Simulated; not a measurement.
# Timings for Pd3Ag: PBE, PBE0 and more

Pd3Ag has 4 atoms, and is taken here with a charge of +1 and with spin multiplicity 3, which need not be its ground state. A run at the PBE0-D4/def2-TZVP level (160 basis functions) took 38 s, on 4 threads of an Arm Neoverse V1. Every run below took under a minute.

Neighbour distances: Pd–Ag 2.71 Å, Pd–Pd 2.59 Å. Single points, run with an electronic-structure code. Settings: def2-TZVP (160 functions); unrestricted; no search from other starts; core potential. Hardware for each run: 4 threads of an Arm Neoverse V1.

| Method | Energy (hartree) | Wall time | Notes |
| --- | --- | --- | --- |
| PBE-D4 | −530.62289 | 25 s | started from an earlier run |
| r²SCAN-D4 | −530.71663 | 45 s | started from an earlier run |
| PBE0-D4 | −530.48577 | 38 s |  |

No ratio to PBE-D4 is drawn for r²SCAN-D4 or PBE0-D4, because of different settings or a start from an earlier run.

The PBE0-D4 run was launched with `dft run in.yaml --threads 4 --pin off --events-out ev --progress --plain --max-ram 3916MiB`.

Times are wall-clock times, each measured once on a shared host, where other jobs can slow it. The program was a development build of December 2026, and later builds may differ in speed. The results hold for the settings shown, and need not be converged.
